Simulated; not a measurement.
# Timings for Ba5HfO2: PBE and r²SCAN

The system is a crystal of composition Ba5HfO2. A run at the r²SCAN level (8 atoms, 6×6×6 k mesh) needed 11 min, on 1 thread of an Intel Xeon 6975P-C (Granite Rapids).

Cell: 8 atoms, space group C2, edges of 7.417, 7.417 and 7.671 Å, angles of 113.9°, 113.9° and 65.4°, 42.02 Å³ per atom. Single points with forces, stress, bands on a path, DOS, Bader charges and populations, computed with an electronic-structure code. Settings: a 6×6×6 k mesh; no spin polarisation. Each one ran with 1 thread of an Intel Xeon 6975P-C (Granite Rapids).

| Method | Basis | Gap (eV) | Pressure (GPa) | Largest force (eV/Å) | Wall time | Notes |
| --- | --- | --- | --- | --- | --- | --- |
| PBE | PAW, 420 eV | none | 0.0 | 0.008 | 7.0 min |  |
| r²SCAN | PAW, 500 eV | none | −0.2 | 0.223 | 11 min | also fields on a grid |

No ratio is drawn from the two times, since the runs differ in settings.

The r²SCAN run was launched with `dft run input.yaml --threads 1 --pin off --max-ram 2560MiB --backend cpu --events-out ev --progress --plain --runs-dir out`.

Times are wall-clock times, each measured once on a host shared with other jobs, which makes it rough. The program was a development build of December 2026, and later builds may differ in speed. Results belong to these settings; their convergence is not shown here.
